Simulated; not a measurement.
# Zr24N31: results and run times by method

The system is a supercell of composition Zr24N31. A run at the PBE0 level (55 atoms, 1×1×1 shifted k mesh) took 51 s, on one NVIDIA H100 GPU and 2 threads of an AMD EPYC 7R13 (Zen 3), building on an earlier run. Every run below took under a minute.

Cell: 55 atoms, edges of 9.660, 6.533 and 10.770 Å, angles of 90°, 12.36 Å³ per atom. Single points with forces, computed with an electronic-structure code. Settings: plane waves to 420 eV with PAW (an earlier set); a 1×1×1 shifted k mesh; spin-polarised; total moment held. Each one ran with one NVIDIA H100 GPU and 2 threads of an AMD EPYC 7R13 (Zen 3).

| Method | Gap (eV) | Largest force (eV/Å) | Net moment (μB) | Wall time | Notes |
| --- | --- | --- | --- | --- | --- |
| PBEsol | 0.13 | 1.900 | 1.00 | 8.8 s |  |
| PBE0 | 1.39 | 2.108 | 1.00 | 51 s | started from an earlier run |

No cost ratio is given, since the runs differ in settings. From PBEsol to PBE0 the gap goes from 0.13 to 1.39 eV. At one k point in this cell, the results of PBE0 may be off. The forces show that the atoms are well away from equilibrium.

Each time is the wall time of a single run on a shared host, where other jobs can slow it. Other jobs may have used the GPU too. The program was a development build of December 2026, and later builds may differ in speed. With spin, its times can include a search for a lower state. Gaps lie between the cell's highest filled and lowest empty level on the k mesh. The 1×1×1 mesh is coarse, and a denser one would cost more. The results hold for the settings shown, and need not be converged.
